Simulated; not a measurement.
# The cost of calculations on CH3OS

CH3OS has 6 atoms, and is taken here with a charge of −1 and with spin multiplicity 1. A run at the CCSD(T)/def2-TZVPPD level (179 basis functions) needed 29 s, on 2 threads of an Arm Neoverse V2.

Neighbour distances include: S–O 2.11 Å, C–S 1.61 Å, S–H 1.38 Å, O–H 0.96 Å. Single points, computed with an electronic-structure code. Settings: def2-TZVPPD (179 functions). Each one ran with 2 threads of an Arm Neoverse V2.

| Method | Energy (hartree) | Correlation energy (hartree) | HOMO–LUMO gap (eV) | Wall time | Notes |
| --- | --- | --- | --- | --- | --- |
| PBE-D4 | −513.00449 | – | – | 1.4 s |  |
| r²SCAN-D4 | −513.20478 | – | – | 2.7 s |  |
| B3LYP-D4 | −513.32127 | – | – | 2.0 s |  |
| PBE0-D4 | −513.01997 | – | 4.84 | 1.8 s |  |
| ωB97M-V | −513.21724 | – | – | 6.0 s |  |
| CCSD(T) | −512.60071 | −0.69243 | – | 29 s | 7 frozen orbitals |

On like hardware and at like settings, r²SCAN-D4 took about 1.9 times as long as PBE-D4, ωB97M-V about 4.3 times and CCSD(T) about 20 times.

The CCSD(T) run was launched with `dft run in.yaml --threads 2 --pin off --events-out ev --progress --plain --max-ram 4352MiB`.

Each time is the wall time of a single run on a shared host, where other jobs can slow it. The times of the program are those of a development build of December 2026. Unless noted, its times include a search for a lower state from other starts. The results hold for the settings shown, and need not be converged.
